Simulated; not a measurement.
What PBE and CCSD(T) cost for Li5

Li5 has 5 atoms, and is taken here with a charge of −1 and with spin multiplicity 3, which need not be its ground state. A run at the CCSD(T)/def2-TZVPPD level (110 basis functions) took 13 s, on 4 threads of an Arm Neoverse V1, building on an earlier run. Every run below took under a minute.

Neighbour distances: Li–Li 2.92 to 3.02 Å. Single points, computed with an electronic-structure code. Settings: unrestricted; no search from other starts; started from an earlier run. Each run used 4 threads of an Arm Neoverse V1.

Method     Basis                        Energy (hartree)  Correlation energy (hartree)  Wall time  Notes
PBE        def2-TZVPD (85 functions)    −37.47883         –                             1.9 s
r²SCAN     def2-TZVPD (85 functions)    −37.56316         –                             8.5 s
HF         def2-TZVPD (85 functions)    −37.22479         –                             0.45 s
B3LYP      def2-TZVPD (85 functions)    −37.61295         –                             1.1 s
CAM-B3LYP  def2-TZVPD (85 functions)    −37.49963         –                             2.2 s
HSE06      def2-TZVPD (85 functions)    −37.49269         –                             2.2 s
MP2        def2-TZVPD (85 functions)    −37.42776         −0.20296                      0.40 s     no frozen orbitals
RPA@PBE    def2-TZVPD (85 functions)    −37.69344         −0.48934                      1.4 s      no frozen orbitals
CCSD(T)    def2-TZVPPD (110 functions)  −37.50329         −0.27244                      13 s       no frozen orbitals

No ratio to PBE/def2-TZVPD is drawn for the higher levels, because of different settings or a start from an earlier run. The highest filled level lies above zero in at least one run, where the extra charge is then held only by the finite basis. ⟨S²⟩ of the unrestricted determinant reaches 2.88, against 2.00 for a pure spin state. The T1 diagnostic reaches 0.092, so coupled cluster is less dependable here than usual.

The CCSD(T)/def2-TZVPPD run was launched with:
    dft run in.yaml --threads 4 --pin off --events-out ev --progress --plain --max-ram 3916MiB

Each time is the wall time of a single run on a shared host, where other jobs can slow it. The times of the program are those of a development build of December 2026. Results belong to these settings; their convergence is not shown here.
